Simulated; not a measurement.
# C2H2Ge: results and run times by method

C2H2Ge (SMILES C=[C]=[Ge]) has 5 atoms, and is taken here as neutral and with spin multiplicity 3, which need not be its ground state. A run at the r²SCAN-D4/def2-SVP level (70 basis functions) needed 1.4 s, on 2 threads of an Arm Neoverse V2. Every run below took under ten seconds.

Neighbour distances: Ge–C 1.85 Å, C–C 1.32 Å, C–H 1.08 Å. Single points, computed with an electronic-structure code. Settings: unrestricted. Each run used 2 threads of an Arm Neoverse V2.

| Method | Basis | Energy (hartree) | Wall time | Notes |
| --- | --- | --- | --- | --- |
| r²SCAN-D4 | def2-SVP (70 functions) | −2153.91648 | 1.4 s | no search from other starts |
| HF | STO-3G (30 functions) | −2127.56043 | 0.24 s |  |

No ratio is drawn from the two times, since the runs differ in settings.

The r²SCAN-D4/def2-SVP run was launched with `dft run input.yaml --threads 2 --pin off --max-ram 4350MiB --events-out events.jsonl --progress --plain --runs-dir runs`.

Each time is the wall time of a single run on a shared host, where other jobs can slow it. The program was a development build of December 2026, and later builds may differ in speed. Unless noted, its times include a search for a lower state from other starts. Results belong to these settings; their convergence is not shown here.
